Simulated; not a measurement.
# What r²SCAN and CCSD(T) cost for GeSiHClF

GeSiHClF (SMILES F[Si](Cl)=[GeH]) has 5 atoms, and is taken here as neutral and with spin multiplicity 2. A run at the CCSD(T)/def2-SVP level (87 basis functions) needed 26 s, on 1 thread of an Intel Xeon Platinum 8259CL (Cascade Lake). Every run below took under a minute.

Neighbour distances: Ge–Si 2.37 Å, Si–Cl 2.07 Å, Si–F 1.62 Å, Ge–H 1.61 Å. Single points, computed with an electronic-structure code. Settings: unrestricted. Hardware for each run: 1 thread of an Intel Xeon Platinum 8259CL (Cascade Lake).

| Method | Basis | Energy (hartree) | Correlation energy (hartree) | Dipole (D) | Wall time | Notes |
| --- | --- | --- | --- | --- | --- | --- |
| PBE0 | def2-TZVPD (192 functions) | −2926.64132 | – | 0.75 | 20 s | also forces |
| MP2 | def2-TZVPP (177 functions) | −2924.71800 | −0.76995 | – | 17 s | 20 frozen orbitals |
| CCSD(T) | def2-SVP (87 functions) | −2923.93578 | −0.65184 | – | 26 s | 20 frozen orbitals |

No ratio to PBE0/def2-TZVPD is drawn for MP2/def2-TZVPP or CCSD(T)/def2-SVP, since the runs differ in settings.

Another geometry was used too. Neighbour distances: Ge–Si 2.30 Å, Si–Cl 2.02 Å, Si–F 1.63 Å, Ge–H 1.60 Å. Single point, computed with an electronic-structure code. Settings: def2-SVP (87 functions); unrestricted; no search from other starts. r²SCAN-D4 took 4.5 s on 1 thread of an Intel Xeon Platinum 8259CL (Cascade Lake). Result: energy −2926.51225 hartree.

The CCSD(T)/def2-SVP run was launched with `dft run input.yaml --threads 1 --pin off --max-ram 2610MiB --events-out events.jsonl --progress --plain --runs-dir runs`.

Each time is the wall time of a single run on a shared host, where other jobs can slow it. The program was a development build of December 2026, and later builds may differ in speed. Unless noted, its times include a search for a lower state from other starts. Results belong to these settings; their convergence is not shown here.
